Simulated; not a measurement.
# BaGaSiH at 2 levels of theory: results, times and hardware

The system is a crystal of composition BaGaSiH. A relaxation of cell and atoms at the r²SCAN level (4 atoms, 10×10×6 k mesh) took 2.3 min, on 1 thread of an AMD EPYC 7R43 (Zen 3).

Starting cell: 4 atoms, space group P3m1, edges of 4.302, 4.302 and 5.270 Å, angles of 90°, 90° and 120°, 21.11 Å³ per atom. Relaxations of cell and atoms, run with an electronic-structure code. Settings: no spin polarisation.
- PBEsol (plane waves to 420 eV with PAW; 10×10×8 mesh): 66 s on 2 threads of an Arm Neoverse V1; relaxed volume 19.90 Å³/atom, gap 0.49 eV
- r²SCAN (plane waves to 500 eV with PAW; 10×10×6 mesh; also fields on a grid): 2.3 min on 1 thread of an AMD EPYC 7R43 (Zen 3); relaxed volume 20.77 Å³/atom, gap 0.80 eV

No ratio is drawn from the two times, since the runs differ in hardware and settings.

The r²SCAN run was launched with `dft run input.yaml --threads 1 --pin off --max-ram 3072MiB --backend cpu --events-out ev --progress --plain --runs-dir out`.

Each time is the wall time of a single run on a host shared with other jobs, which makes it rough. The program was a development build of December 2026, and later builds may differ in speed. Gaps are read on the k mesh, which can miss the band edges. The results hold for the settings shown, and need not be converged.
